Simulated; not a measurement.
How long does r²SCAN take for C2H7LiN2?

C2H7LiN2 has 12 atoms, and is taken here as neutral and with spin multiplicity 1. A run at the r²SCAN-D4/def2-SVP level (100 basis functions) needed 4.5 s, on 2 threads of an AMD EPYC (Zen 3). Every run below took under ten seconds.

Neighbour distances include: N–N 1.32 Å, C–N 1.26 to 1.43 Å, Li–N 2.01 Å, Li–C 2.46 Å. Single points, run with an electronic-structure code. Each one ran with 2 threads of an AMD EPYC (Zen 3).

Method     Basis                     Energy (hartree)  Wall time  Notes
r²SCAN-D4  def2-SVP (100 functions)  −197.09178        4.5 s      no search from other starts
HF         STO-3G (32 functions)     −193.62028        0.77 s

No ratio is drawn from the two times, since the runs differ in settings.

The r²SCAN-D4/def2-SVP run was launched with:
    dft run input.yaml --threads 2 --pin off --max-ram 4350MiB --events-out events.jsonl --progress --plain --runs-dir runs

Times are wall-clock times, each measured once on a host shared with other jobs, which makes it rough. The program was a development build of December 2026, and later builds may differ in speed. Unless noted, its times include a search for a lower state from other starts. Results belong to these settings; their convergence is not shown here.
